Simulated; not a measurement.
# What HF and r²SCAN cost for C4H7NOSi

C4H7NOSi (SMILES N[SiH]1C=CC=C1O) has 14 atoms, and is taken here as neutral and with spin multiplicity 1. A run at the r²SCAN-D4/def2-SVP level (137 basis functions) finished in 3.3 s, on 2 threads of an Intel Xeon at 2.7 GHz. Every run below took under ten seconds.

Neighbour distances include: Si–N 1.73 Å, Si–C 1.88 to 1.90 Å, C–O 1.36 Å, C–C 1.34 to 1.45 Å. Single points, run with an electronic-structure code. Each one ran with 2 threads of an Intel Xeon at 2.7 GHz.

| Method | Basis | Energy (hartree) | HOMO–LUMO gap (eV) | Wall time | Notes |
| --- | --- | --- | --- | --- | --- |
| r²SCAN-D4 | def2-SVP (137 functions) | −575.60133 | 2.94 | 3.3 s | no search from other starts |
| HF | STO-3G (46 functions) | −566.83691 | – | 0.51 s |  |

No ratio is drawn from the two times, since the runs differ in settings.

The r²SCAN-D4/def2-SVP run was launched with `dft run input.yaml --threads 2 --pin off --max-ram 5220MiB --events-out events.jsonl --progress --plain --runs-dir runs`.

Times are wall-clock times, each measured once on a shared host, where other jobs can slow it. The program was a development build of December 2026, and later builds may differ in speed. Unless noted, its times include a search for a lower state from other starts. Results belong to these settings; their convergence is not shown here.
